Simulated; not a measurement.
# AlSi2NH3Cl: results and run times by method

AlSi2NH3Cl has 8 atoms, and is taken here as neutral and with spin multiplicity 1. A run at the r²SCAN-D4/def2-SVP level (101 basis functions) finished in 1.6 s, on 2 threads of an Intel Xeon Platinum 8375C (Ice Lake).

Neighbour distances include: Al–Cl 2.07 Å, Al–Si 2.57 Å, Si–N 1.62 to 1.75 Å, Al–N 2.05 Å. Single points, computed with an electronic-structure code. Hardware for each run: 2 threads of an Intel Xeon Platinum 8375C (Ice Lake).
- r²SCAN-D4 (def2-SVP, 101 functions; no search from other starts): 1.6 s; energy −1337.60075 hartree, HOMO–LUMO gap 1.96 eV
- HF (STO-3G, 44 functions): 0.22 s; energy −1320.32409 hartree

No cost ratio is given, since the runs differ in settings.

The r²SCAN-D4/def2-SVP run was launched with `dft run input.yaml --threads 2 --pin off --max-ram 4350MiB --events-out events.jsonl --progress --plain --runs-dir runs`.

Each time is the wall time of a single run on a shared host, where other jobs can slow it. The program was a development build of December 2026, and later builds may differ in speed. Unless noted, its times include a search for a lower state from other starts. The results hold for the settings shown, and need not be converged.
